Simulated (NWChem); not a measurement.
# The cost of calculations on CH3BrClFSi

CH3BrClFSi (SMILES C[Si](F)(Cl)Br) has 8 atoms, and is taken here as neutral and with spin multiplicity 1. A run at the B3LYP/6-31G* level (109 basis functions) needed 48 s in NWChem, on 1 thread of an AMD EPYC 9R45 (Zen 5). Every run below took under a minute.

Neighbour distances include: Si–Br 2.20 Å, Si–Cl 2.03 Å, Si–F 1.59 Å, Si–C 1.84 Å. Single points with forces, computed with NWChem 7.3.0. Each run used 1 thread of an AMD EPYC 9R45 (Zen 5).
- HF (3-21G, 72 functions): 7.8 s; energy −3443.20504 hartree
- B3LYP (6-31G*, 109 functions; Cartesian functions): 48 s; energy −3463.50424 hartree, HOMO–LUMO gap 8.51 eV, dipole 2.33 D

No ratio is drawn from the two times, since the runs differ in settings.

The B3LYP/6-31G* run was launched with `nwchem mol.nw > mol.out`.

Times are wall-clock times, each measured once on a host shared with other jobs, which makes it rough. The results hold for the settings shown, and need not be converged.
